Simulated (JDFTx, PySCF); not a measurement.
# CH4BBrO: results and run times by method

The system is CH4BBrO in a periodic box. A run at the G₀W₀@PBE0 level (8 atoms, 1×1×1 k mesh) took 41 s in PySCF, on 2 threads of an Intel Xeon at 2.7 GHz, building on an earlier run.

Cell: 8 atoms, edges of 11.000, 13.000 and 12.000 Å, angles of 90°. Single points, computed with PySCF 2.14.0. Settings: Gaussian basis 6-31g* (all-electron); a 1×1×1 k mesh; no spin polarisation; integrals read from an earlier run. Each one ran with 2 threads of an Intel Xeon at 2.7 GHz.
- RPA@PBE (12 frozen bands; time includes a second solve with a finite-size correction): 46 s; correlation energy −3.221 eV/atom
- G₀W₀@PBE0 (12 frozen bands): 41 s; gap 12.65 eV

No cost ratio is given, because of a start from an earlier run. The 12.65 eV of G₀W₀@PBE0 is a quasiparticle gap; its starting point has 8.44 eV.

The cell is the same as above. Single point with forces, run with JDFTx 1.7.0 (patched build). Settings: plane waves to 1143 eV with PseudoDojo-SR-PBE-0.5-standard with smoothed tails; a 1×1×1 k mesh; no spin polarisation. PBE result: gap 5.88 eV, largest force 0.375 eV/Å.

The G₀W₀@PBE0 run was launched with `OMP_NUM_THREADS=2 python -u run.py > log`.

Each time is the wall time of a single run on a host shared with other jobs, which makes it rough. Gaps lie between the cell's highest filled and lowest empty level on the k mesh. Results belong to these settings; their convergence is not shown here.
